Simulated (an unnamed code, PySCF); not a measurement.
# C4H5NS at 8 levels of theory: results, times and hardware

C4H5NS (SMILES Nc1ccsc1) has 11 atoms, and is taken here as neutral and with spin multiplicity 1. A run at the MP2/def2-TZVPP level (267 basis functions) finished in the unnamed code, on 2 threads of an Intel Xeon.

Neighbour distances include: C–S 1.71 to 1.72 Å, C–N 1.37 Å, C–C 1.37 to 1.44 Å, N–H 1.01 Å. NMR calculations, run with PySCF 2.14.0 (with in-house routines). Settings: pcSseg-2 (293 functions); density fitting. Hardware for each run: 1 thread of an Intel Xeon Platinum 8488C (Sapphire Rapids).

| Method | Mean C shielding (ppm) | Mean H shielding (ppm) | HOMO–LUMO gap (eV) | Wall time |
| --- | --- | --- | --- | --- |
| B97-D | 56.6 | 26.21 | 3.61 | 51 s |
| KT2 | 64.2 | 25.97 | 3.63 | 53 s |
| B3LYP | 49.7 | 26.13 | 5.06 | 38 s |
| PBE0 | 55.1 | 25.93 | 5.46 | 39 s |
| mPW1PW91 | 54.2 | 25.99 | 5.47 | 38 s |

On like hardware and at like settings, PBE0 took about 0.77 times as long as B97-D. A ratio under one can come from fewer iterations or a quieter host.

Another geometry was used too. Neighbour distances include: C–S 1.73 to 1.74 Å, C–N 1.40 Å, C–C 1.38 to 1.44 Å, N–H 1.02 Å. Single points, computed with the unnamed code. Hardware for each run: 2 threads of an Intel Xeon.

| Method | Basis | Energy (hartree) | Correlation energy (hartree) | Notes |
| --- | --- | --- | --- | --- |
| MP2 | def2-TZVPP (267 functions) | −607.45225 | −1.02448 | 10 frozen orbitals |
| CCSD(T) | def2-SVP (113 functions) | −606.95539 | −0.90341 | 10 frozen orbitals |

Another geometry was used too. Neighbour distances include: C–S 1.72 Å, C–N 1.39 Å, C–C 1.35 to 1.42 Å, N–H 1.01 Å. Single point, run with the unnamed code. Settings: def2-SVP (113 functions); no search from other starts. r²SCAN-D4 result: energy −607.93781 hartree.

The MP2/def2-TZVPP run was launched with `dft run input.yaml --threads 2 --pin off --max-ram 4350MiB --events-out events.jsonl --progress --plain --runs-dir runs`.

Each time is the wall time of a single run on a shared host, where other jobs can slow it. The unnamed code was a development build of December 2026. The results hold for the settings shown, and need not be converged.
